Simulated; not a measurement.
Timings for Bi3S3: PBE, CCSD(T) and more

Bi3S3 has 6 atoms, and is taken here with a charge of +1 and with spin multiplicity 1. A run at the CCSD(T)/def2-SVP level (132 basis functions) needed 56 s, on 4 threads of an Arm Neoverse N1, building on an earlier run. Every run below took under a minute.

Neighbour distances: Bi–Bi 3.07 to 3.57 Å, Bi–S 2.41 to 3.00 Å. Single points, run with an electronic-structure code. Settings: no search from other starts; core potential; started from an earlier run. Hardware for each run: 4 threads of an Arm Neoverse N1.

Method        Basis                      Energy (hartree)  Correlation energy (hartree)  HOMO–LUMO gap (eV)  Wall time  Notes
BLYP-D4       def2-TZVP (261 functions)  −1838.44038       –                             1.34                8.0 s
PBE-D4        def2-TZVP (261 functions)  −1838.09145       –                             1.40                10 s       also forces
r²SCAN-D4     def2-TZVP (261 functions)  −1838.69850       –                             1.64                22 s
CAM-B3LYP-D4  def2-TZVP (261 functions)  −1838.39329       –                             4.61                21 s
PBE0-D4       def2-TZVP (261 functions)  −1838.07404       –                             2.76                23 s
PBE-QIDH      def2-TZVP (261 functions)  −1837.11984       –                             –                   29 s       27 frozen orbitals
MP2           def2-TZVP (261 functions)  −1835.02259       −1.82047                      –                   23 s       27 frozen orbitals
CCSD(T)       def2-SVP (132 functions)   −1833.56167       −0.79915                      –                   56 s       27 frozen orbitals

No ratio to PBE-D4/def2-TZVP is drawn for the higher levels, since the runs differ in settings.

The CCSD(T)/def2-SVP run was launched with:
    dft run in.yaml --threads 4 --pin off --events-out ev --progress --plain --max-ram 4787MiB

Each time is the wall time of a single run on a shared host, where other jobs can slow it. The times of the program are those of a development build of December 2026. The results hold for the settings shown, and need not be converged.
